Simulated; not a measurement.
# How long does CCSD(T) take for C2H4ClN?

C2H4ClN (SMILES CC(=N)Cl) has 8 atoms, and is taken here as neutral and with spin multiplicity 1. A run at the CCSD(T)/def2-TZVPP level (191 basis functions) finished in 49 s, on 2 threads of an Arm Neoverse V2. Every run below took under a minute.

Neighbour distances include: C–Cl 1.78 Å, C–N 1.25 Å, C–C 1.49 Å, N–H 1.02 Å. Single points, run with an electronic-structure code. Each run used 2 threads of an Arm Neoverse V2.

| Method | Basis | Energy (hartree) | Correlation energy (hartree) | HOMO–LUMO gap (eV) | Dipole (D) | Wall time | Notes |
| --- | --- | --- | --- | --- | --- | --- | --- |
| LDA | def2-TZVPP (191 functions) | −590.96792 | – | 5.17 | – | 1.1 s |  |
| BLYP-D4 | def2-TZVPP (191 functions) | −593.59183 | – | 5.30 | – | 1.8 s |  |
| B97M-V | def2-TZVPP (191 functions) | −593.50738 | – | 6.15 | – | 7.5 s |  |
| r²SCAN-D4 | def2-TZVPP (191 functions) | −593.52659 | – | 5.84 | 0.91 | 4.1 s | also forces |
| HF | def2-SVP (80 functions) | −591.75761 | – | – | – | 0.35 s |  |
| BHLYP-D4 | def2-TZVPP (191 functions) | −593.55304 | – | 10.54 | – | 2.5 s |  |
| HSE06-D4 | def2-TZVPP (191 functions) | −593.31139 | – | 7.09 | – | 2.5 s |  |
| PBE0-D4 | def2-TZVPP (191 functions) | −593.32677 | – | 7.89 | – | 2.4 s |  |
| PBE-QIDH | def2-TZVPP (191 functions) | −593.21642 | – | – | – | 4.4 s | 8 frozen orbitals |
| MP2 | def2-QZVPP (361 functions) | −592.87026 | −0.78170 | – | – | 14 s | 8 frozen orbitals |
| RPA@PBE | def2-TZVPP (191 functions) | −593.20342 | −1.17835 | – | – | 3.9 s | 8 frozen orbitals |
| CCSD(T) | def2-TZVPP (191 functions) | −592.86501 | −0.79519 | – | – | 49 s | 8 frozen orbitals |

With matching settings and hardware, PBE-QIDH/def2-TZVPP took about 3.8 times as long as LDA/def2-TZVPP, RPA@PBE/def2-TZVPP about 3.4 times and CCSD(T)/def2-TZVPP about 43 times. No ratio to LDA/def2-TZVPP is drawn for r²SCAN-D4/def2-TZVPP or MP2/def2-QZVPP, since the runs differ in settings.

The CCSD(T)/def2-TZVPP run was launched with `dft run in.yaml --threads 2 --pin off --events-out ev --progress --plain --max-ram 4352MiB`.

Each time is the wall time of a single run on a host shared with other jobs, which makes it rough. The times of the program are those of a development build of December 2026. Unless noted, its times include a search for a lower state from other starts. Results belong to these settings; their convergence is not shown here.
